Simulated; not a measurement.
C4H6O at 8 levels of theory: results, times and hardware

C4H6O has 11 atoms, and is taken here with a charge of +1 and with spin multiplicity 2. A run at the MP2/def2-QZVPP level (460 basis functions) finished in 2.7 min, on 4 threads of an Arm Neoverse N1.

Neighbour distances: C–O 1.21 Å, C–C 1.33 to 1.50 Å, C–H 1.08 to 1.09 Å. Single points, computed with an electronic-structure code. Settings: unrestricted. Each run used 4 threads of an Arm Neoverse N1.

Method     Basis                       Energy (hartree)  Correlation energy (hartree)  Wall time  Notes
PBE-D4     def2-TZVPP                  −230.69758        –                             8.1 s
r²SCAN-D4  def2-TZVPP                  −230.84993        –                             17 s
B3LYP-D4   def2-TZVPP                  −230.99378        –                             12 s
PBE0-D4    def2-TZVPP                  −230.70819        –                             11 s
ωB97M-V    def2-TZVPP                  −230.87476        –                             38 s
B2PLYP     def2-TZVPP                  −230.78029        –                             21 s       5 frozen orbitals
MP2        def2-QZVPP (460 functions)  −230.46847        −0.86044                      2.7 min    5 frozen orbitals
CCSD(T)    def2-TZVPP                  −230.49438        −0.89676                      40 min     5 frozen orbitals

No ratio to PBE-D4/def2-TZVPP is drawn for the higher levels, because of different settings or searches for a lower state.

Neighbour distances at the start: C–O 1.22 Å, C–C 1.36 to 1.51 Å, C–H 1.10 to 1.11 Å. Geometry optimisations, run with an electronic-structure code. Settings: unrestricted.

Method     Basis                     Energy (hartree)  Wall time  Hardware
PBE-D4     def2-SVP (100 functions)  −230.44442        16 s       4 threads, Arm Neoverse N1
r²SCAN-D4  def2-TZVPP                −230.85380        65 s       4 threads, AMD EPYC 7R13 (Zen 3)
B3LYP-D4   def2-TZVPP                −230.99747        76 s       4 threads, AMD EPYC 7R13 (Zen 3)

No ratio to PBE-D4/def2-SVP is drawn for r²SCAN-D4/def2-TZVPP or B3LYP-D4/def2-TZVPP, since the runs differ in hardware and settings.

The MP2/def2-QZVPP run was launched with:
    dft run input.yaml --threads 4 --pin off --max-ram 10240MiB --backend cpu --events-out ev --progress --plain --runs-dir out

Each time is the wall time of a single run on a host shared with other jobs, which makes it rough. The program was a development build of December 2026, and later builds may differ in speed. Unless noted, its times include a search for a lower state from other starts. The results hold for the settings shown, and need not be converged.
